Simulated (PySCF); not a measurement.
# Timings for C3H2F4Si: PBE, B97-2 and more

C3H2F4Si (SMILES C#C[SiH](F)C(F)(F)F) has 10 atoms, and is taken here as neutral and with spin multiplicity 1. An NMR calculation at the B97-2/pcSseg-1 level (153 basis functions) finished in 14 s in PySCF, on 1 thread of an Arm Neoverse V1. Every run below took under a minute.

Neighbour distances include: Si–F 1.62 Å, Si–C 1.81 to 1.92 Å, C–F 1.34 Å, C–C 1.22 Å. NMR calculations, run with PySCF 2.14.0 (with in-house routines). Settings: pcSseg-1 (153 functions); density fitting. Each one ran with 1 thread of an Arm Neoverse V1.
- LDA: 16 s; mean C shielding 67.9 ppm, mean H shielding 26.99 ppm, HOMO–LUMO gap 5.36 eV
- PBE: 19 s; mean C shielding 73.5 ppm, mean H shielding 27.47 ppm, HOMO–LUMO gap 5.46 eV
- B97-2: 14 s; mean C shielding 80.2 ppm, mean H shielding 27.72 ppm, HOMO–LUMO gap 7.43 eV
- BHandHLYP: 13 s; mean C shielding 78.9 ppm, mean H shielding 27.79 ppm, HOMO–LUMO gap 9.88 eV
- CAM-B3LYP: 19 s; mean C shielding 74.5 ppm, mean H shielding 27.68 ppm, HOMO–LUMO gap 10.22 eV

On like hardware and at like settings, CAM-B3LYP took about as long as PBE.

Times are wall-clock times, each measured once on a host shared with other jobs, which makes it rough. The results hold for the settings shown, and need not be converged.
